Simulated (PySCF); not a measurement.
# How long does B3LYP take for C2H8O3Si2?

C2H8O3Si2 (SMILES O=C(CO[SiH3])[SiH2]O) has 15 atoms, and is taken here as neutral and with spin multiplicity 1. A TDDFT calculation at the B3LYP/def2-SVPD level (221 basis functions) finished in 78 s in PySCF, on 1 thread of an Arm Neoverse N1.

Neighbour distances include: Si–O 1.62 to 1.64 Å, Si–C 1.91 Å, C–O 1.21 to 1.37 Å, C–C 1.50 Å. TDDFT calculation with polarisability and fields on a grid, computed with PySCF 2.14.0 (with in-house routines). Settings: def2-SVPD (221 functions); density fitting. B3LYP (8 singlets and 3 triplets) took 78 s on 1 thread of an Arm Neoverse N1. Result: lowest singlet excitation 3.58 eV, HOMO–LUMO gap 5.12 eV.

The geometry is the same as above. NMR calculation with field gradients and fields on a grid, run with PySCF 2.14.0 (with in-house routines). Settings: pcSseg-1 (173 functions); density fitting. PBE0 took 51 s on 1 thread of an Arm Neoverse N1. Result: mean C shielding 21.3 ppm, mean H shielding 27.07 ppm, HOMO–LUMO gap 5.66 eV.

Each time is the wall time of a single run on a host shared with other jobs, which makes it rough. The results hold for the settings shown, and need not be converged.
